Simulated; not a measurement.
How long does CCSD(T) take for CH2S?

CH2S has 4 atoms, and is taken here as neutral and with spin multiplicity 1. A run at the CCSD(T)/def2-TZVPP level (101 basis functions) needed 1.5 s, on 2 threads of an Arm Neoverse V2. Every run below took under ten seconds.

Neighbour distances: C–S 1.62 Å, S–H 1.38 Å, C–H 1.10 Å. Single points, run with an electronic-structure code. Settings: def2-TZVPP (101 functions). Each run used 2 threads of an Arm Neoverse V2.

Method     Energy (hartree)  Correlation energy (hartree)  HOMO–LUMO gap (eV)  Wall time  Notes
PBE-D4     −437.19436        –                             –                   0.45 s
r²SCAN-D4  −437.36224        –                             –                   1.1 s
B3LYP-D4   −437.44042        –                             –                   0.50 s
PBE0-D4    −437.22583        –                             4.53                0.50 s
ωB97M-V    −437.37287        –                             –                   1.8 s
CCSD(T)    −436.85513        −0.37252                      –                   1.5 s      6 frozen orbitals

At the same numerical settings on the same kind of machine, ωB97M-V took about 1.7 times as long as r²SCAN-D4, and CCSD(T) about 1.4 times. No ratio to r²SCAN-D4 is drawn for B3LYP-D4 or PBE0-D4, because of a very short run.

The CCSD(T) run was launched with:
    dft run in.yaml --threads 2 --pin off --events-out ev --progress --plain --max-ram 4352MiB

Each time is the wall time of a single run on a shared host, where other jobs can slow it. The times of the program are those of a development build of December 2026. Unless noted, its times include a search for a lower state from other starts. Results belong to these settings; their convergence is not shown here.
